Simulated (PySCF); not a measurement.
# How long does PBE0 take for C4H12ORe?

C4H12ORe has 18 atoms, and is taken here with a charge of −1 and with spin multiplicity 3, which need not be its ground state. A run at the PBE0 level (162 basis functions) took 18 s in PySCF, on 4 threads of an Arm Neoverse V2, building on an earlier run. Every run below took under a minute.

Neighbour distances: Re–O 1.80 Å, Re–C 2.12 to 2.32 Å, C–H 1.11 to 1.12 Å. Single points with forces, computed with PySCF 2.14.0. Settings: Re def2-SVP with ECP60, O def2-SVP, C def2-SVP, H def2-SVP (162 functions); unrestricted; density fitting; started from an earlier run. Each one ran with 4 threads of an Arm Neoverse V2.
- BP86: 13 s; energy −313.12301 hartree
- revPBE: 14 s; energy −312.99594 hartree
- PBE0: 18 s; energy −312.68378 hartree

No ratio to BP86 is drawn for PBE0, because of a start from an earlier run. The highest filled level lies above zero in at least one run, where the extra charge is then held only by the finite basis.

The PBE0 run was launched with `OMP_NUM_THREADS=4 python run.py`.

Each time is the wall time of a single run on a host shared with other jobs, which makes it rough. Results belong to these settings; their convergence is not shown here.
